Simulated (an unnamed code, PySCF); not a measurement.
# What PBE cost for AlGeH3Cl2

AlGeH3Cl2 (SMILES [Cl][Al]([Cl])[GeH3]) has 7 atoms, and is taken here as neutral and with spin multiplicity 1.

Neighbour distances: Al–Ge 2.46 Å, Al–Cl 2.09 Å, Ge–H 1.54 Å. Single points, run with PySCF 2.14.0. Hardware for each run: 1 thread of an Arm Neoverse V1.

| Method | Basis | Energy (hartree) | Correlation energy (hartree) | HOMO–LUMO gap (eV) | Dipole (D) | Wall time | Notes |
| --- | --- | --- | --- | --- | --- | --- | --- |
| BLYP | cc-pVDZ (96 functions) | −3241.78160 | – | 4.66 | 1.31 | 26 s |  |
| PBE | cc-pVDZ (96 functions) | −3240.90953 | – | 4.65 | 1.39 | 26 s |  |
| M06-L | cc-pVDZ (96 functions) | −3241.68577 | – | 5.25 | 1.63 | 45 s |  |
| r²SCAN | cc-pVDZ (96 functions) | −3241.65397 | – | 5.15 | 1.40 | 45 s |  |
| HF | def2-SVP (101 functions) | −3237.55581 | – | 11.97 | 1.39 | 2.4 s |  |
| B3LYP | cc-pVDZ (96 functions) | −3241.84650 | – | 6.13 | 1.40 | 25 s |  |
| M06-2X | cc-pVDZ (96 functions) | −3241.69368 | – | 8.14 | 1.47 | 42 s |  |
| PBE0 | cc-pVDZ (96 functions) | −3241.07351 | – | 6.50 | 1.48 | 24 s |  |
| B2PLYP | cc-pVDZ (96 functions) | −3240.92272 | – | – | – | 25 s | 24 frozen orbitals |
| CCSD(T) | cc-pVDZ (96 functions) | −3238.66267 | −0.50495 | – | – | 42 s | 24 frozen orbitals |

On like hardware and at like settings, PBE0/cc-pVDZ took about as long as PBE/cc-pVDZ, B2PLYP/cc-pVDZ about as long and CCSD(T)/cc-pVDZ about 1.6 times as long.

The geometry is the same as above. Single point, run with the unnamed code. Settings: cc-pVQZ (335 functions), RPA@PBE (24 frozen orbitals). Result: energy −3239.51663 hartree, correlation energy −1.28335 hartree.

The RPA@PBE/cc-pVQZ run was launched with `dft run input.yaml --threads 2 --pin off --max-ram 5400MiB --backend cpu --events-out ev --progress --plain --runs-dir out`.

Each time is the wall time of a single run on a host shared with other jobs, which makes it rough. The unnamed code was a development build of December 2026. The results hold for the settings shown, and need not be converged.
